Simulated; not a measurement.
# How long does r²SCAN take for BeTe4?

The system is a crystal of composition BeTe4. A run at the r²SCAN level (5 atoms, 6×6×6 k mesh) took 45 s, on 1 thread of an Intel Xeon at 2.7 GHz. Every run below took under five minutes.

Starting cell: 5 atoms, space group R3, edges of 6.200 Å, angles of 68.5°, 39.76 Å³ per atom. Relaxation of cell and atoms, run with an electronic-structure code. Settings: plane waves to 420 eV with PAW; a 6×6×6 k mesh; no spin polarisation. PBE took 4.0 min on 1 thread of an Intel Xeon at 2.7 GHz. Result: relaxed volume 42.54 Å³/atom, gap 0.58 eV.

Another cell: 5 atoms, space group R3, edges of 6.408 Å, angles of 66.7°, 42.54 Å³ per atom. Single point with forces and stress, computed with an electronic-structure code. Settings: plane waves to 500 eV with PAW; a 6×6×6 k mesh; no spin polarisation. r²SCAN took 45 s on 1 thread of an Intel Xeon at 2.7 GHz. Result: gap 0.77 eV, pressure −0.5 GPa, largest force 0.205 eV/Å.

The r²SCAN run was launched with `dft run input.yaml --threads 1 --pin off --max-ram 2560MiB --backend cpu --events-out ev --progress --plain --runs-dir out`.

Times are wall-clock times, each measured once on a host shared with other jobs, which makes it rough. The times of the program are those of a development build of December 2026. Gaps are read on the k mesh, which can miss the band edges. Results belong to these settings; their convergence is not shown here.
